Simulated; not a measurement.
How long does CCSD(T) take for C4H14Al2?

C4H14Al2 has 20 atoms, and is taken here as neutral and with spin multiplicity 1. A run at the CCSD(T)/def2-SVP level (162 basis functions) needed 29 s, on 4 threads of an Arm Neoverse V2, building on an earlier run. Every run below took under a minute.

Neighbour distances: Al–Al 2.62 Å, Al–C 1.96 Å, Al–H 1.75 Å, C–H 1.10 Å. Single points, run with an electronic-structure code. Settings: no search from other starts. Hardware for each run: 4 threads of an Arm Neoverse V2.

Method     Basis                      Energy (hartree)  Correlation energy (hartree)  HOMO–LUMO gap (eV)  Wall time  Notes
PBE-D4     def2-TZVP (282 functions)  −645.32586        –                             5.76                3.9 s      started from an earlier run; also forces
revPBE-D4  def2-TZVP (282 functions)  −645.71314        –                             5.82                3.2 s      started from an earlier run
B97M-V     def2-TZVP (282 functions)  −645.73141        –                             6.43                14 s       started from an earlier run
r²SCAN-D4  def2-TZVP (282 functions)  −645.68095        –                             6.39                6.5 s      started from an earlier run
HF         STO-3G (52 functions)      −635.89451        –                             18.12               0.20 s
BHLYP-D4   def2-TZVP (282 functions)  −645.74547        –                             9.87                5.5 s      started from an earlier run
PBE0-D4    def2-TZVP (282 functions)  −645.41048        –                             7.82                6.5 s      started from an earlier run
MP2        def2-TZVP (282 functions)  −644.44245        −0.86978                      –                   4.1 s      14 frozen orbitals; started from an earlier run
CCSD(T)    def2-SVP (162 functions)   −644.08744        −0.85452                      –                   29 s       14 frozen orbitals; started from an earlier run

No ratio to PBE-D4/def2-TZVP is drawn for the higher levels, since the runs differ in settings.

The CCSD(T)/def2-SVP run was launched with:
    dft run in.yaml --threads 4 --pin off --events-out ev --progress --plain --max-ram 4787MiB

Each time is the wall time of a single run on a shared host, where other jobs can slow it. The program was a development build of December 2026, and later builds may differ in speed. The results hold for the settings shown, and need not be converged.
